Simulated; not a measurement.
The cost of calculations on CH7F3OSi3

CH7F3OSi3 (SMILES O[SiH]([SiH2][SiH3])C(F)(F)F) has 15 atoms, and is taken here as neutral and with spin multiplicity 3, which need not be its ground state. A run at the PBE0/def2-SVPD level (240 basis functions) needed 2.4 min, on 2 threads of an Arm Neoverse V1. Every run below took under five minutes.

Neighbour distances include: Si–Si 2.34 to 2.35 Å, Si–O 1.68 Å, Si–C 1.95 Å, C–F 1.36 Å. Single point, run with an electronic-structure code. Settings: def2-SVPD (240 functions); unrestricted. PBE0 took 2.4 min on 2 threads of an Arm Neoverse V1. Result: energy −1284.04887 hartree.

Another geometry was used too. Neighbour distances include: Si–Si 2.31 to 2.33 Å, Si–O 1.62 Å, Si–C 1.96 Å, C–F 1.35 to 1.36 Å. Single point, computed with an electronic-structure code. Settings: def2-SVP (159 functions); unrestricted; no search from other starts. r²SCAN-D4 took 15 s on 2 threads of an Arm Neoverse V1. Result: energy −1284.52433 hartree.

The PBE0/def2-SVPD run was launched with:
    dft run input.yaml --threads 2 --pin off --max-ram 5220MiB --events-out events.jsonl --progress --plain --runs-dir runs

Times are wall-clock times, each measured once on a shared host, where other jobs can slow it. The times of the program are those of a development build of December 2026. Unless noted, its times include a search for a lower state from other starts. Results belong to these settings; their convergence is not shown here.
